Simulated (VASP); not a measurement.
Fe3Au at 3 levels of theory: results, times and hardware

The system is a crystal of composition Fe3Au. A run at the r²SCAN+U level (8 atoms, 5×5×5 k mesh) took 39 min in VASP, with 1 MPI rank on an Intel Xeon Platinum 8259CL (Cascade Lake).

Cell: 8 atoms, space group P6_3/mmc, edges of 5.396, 5.396 and 4.298 Å, angles of 90°, 90° and 120°, 13.55 Å³ per atom. Single points with forces, stress and populations, run with VASP 6.6.1. Settings: plane waves to 520 eV with PAW (Au, Fe); spin-polarised. Each run used 1 MPI rank on an Intel Xeon Platinum 8259CL (Cascade Lake).

Method    k mesh  Gap (eV)  Pressure (GPa)  Largest force (eV/Å)  Net moment (μB)  Wall time  Notes
PBE       6×6×6   none      −0.8            0.032                 15.83            6.7 min
RPBE      6×6×6   none      3.9             0.078                 15.84            4.9 min
r²SCAN+U  5×5×5   none      25.6            1.420                 20.82            39 min     U = 2 eV on Au, 8 eV on Fe; also bands on a path

No ratio to PBE is drawn for r²SCAN+U, since the runs differ in settings.

The r²SCAN+U run was launched with:
    mpirun -np 1 vasp_std > vasp.out

Times are wall-clock times, each measured once on a shared host, where other jobs can slow it. Results belong to these settings; their convergence is not shown here.
